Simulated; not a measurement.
# Timings for Si8As: PBE, MP2 and more

Si8As has 9 atoms, and is taken here with a charge of −1 and with spin multiplicity 1. A run at the MP2/def2-SVPD level (230 basis functions) finished in 14 s, on 4 threads of an Arm Neoverse V2, building on an earlier run. Every run below took under a minute.

Neighbour distances: Si–As 2.38 to 2.78 Å, Si–Si 2.27 to 2.68 Å. Single points, computed with an electronic-structure code. Settings: no search from other starts; started from an earlier run. Each run used 4 threads of an Arm Neoverse V2.

| Method | Basis | Energy (hartree) | Correlation energy (hartree) | HOMO–LUMO gap (eV) | Wall time | Notes |
| --- | --- | --- | --- | --- | --- | --- |
| PBE-D4 | def2-TZVPD (398 functions) | −4550.53817 | – | 1.12 | 19 s | also forces |
| revPBE-D4 | def2-TZVPD (398 functions) | −4551.41011 | – | 1.13 | 16 s |  |
| B97M-V | def2-TZVPD (398 functions) | −4550.98954 | – | 1.30 | 59 s |  |
| r²SCAN-D4 | def2-TZVPD (398 functions) | −4551.76825 | – | 1.25 | 36 s |  |
| PBE0-D4 | def2-TZVPD (398 functions) | −4550.77240 | – | 2.35 | 40 s |  |
| MP2 | def2-SVPD (230 functions) | −4545.64650 | −1.08844 | – | 14 s | 49 frozen orbitals |

No ratio to PBE-D4/def2-TZVPD is drawn for the higher levels, since the runs differ in settings.

The MP2/def2-SVPD run was launched with `dft run in.yaml --threads 4 --pin off --events-out ev --progress --plain --max-ram 4787MiB`.

Times are wall-clock times, each measured once on a host shared with other jobs, which makes it rough. The program was a development build of December 2026, and later builds may differ in speed. Results belong to these settings; their convergence is not shown here.
